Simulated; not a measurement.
# How long does CCSD(T) take for CH3ClGa?

CH3ClGa has 6 atoms, and is taken here with a charge of +1 and with spin multiplicity 1. A run at the CCSD(T)/def2-TZVPP level (163 basis functions) needed 43 s, on 2 threads of an Arm Neoverse V1. Every run below took under a minute.

Neighbour distances: Ga–C 1.94 Å, C–Cl 1.59 Å, Ga–H 1.54 Å, H–H 0.77 Å. No bond of normal length joins CHClGa and H2, which come within 2.18 Å. Single points, run with an electronic-structure code. Settings: def2-TZVPP (163 functions). Each one ran with 2 threads of an Arm Neoverse V1.
- PBE-D4: 2.2 s; energy −2424.01299 hartree
- r²SCAN-D4: 4.2 s; energy −2424.46986 hartree
- B3LYP-D4: 2.9 s; energy −2424.61282 hartree
- PBE0-D4: 2.6 s; energy −2424.08017 hartree, HOMO–LUMO gap 2.59 eV
- ωB97M-V: 9.5 s; energy −2424.38119 hartree
- CCSD(T) (15 frozen orbitals): 43 s; energy −2422.57150 hartree, correlation energy −0.62608 hartree

With matching settings and hardware, r²SCAN-D4 took about 1.9 times as long as PBE-D4, ωB97M-V about 4.3 times and CCSD(T) about 20 times.

The CCSD(T) run was launched with `dft run in.yaml --threads 2 --pin off --events-out ev --progress --plain --max-ram 4352MiB`.

Times are wall-clock times, each measured once on a shared host, where other jobs can slow it. The program was a development build of December 2026, and later builds may differ in speed. Unless noted, its times include a search for a lower state from other starts. The results hold for the settings shown, and need not be converged.
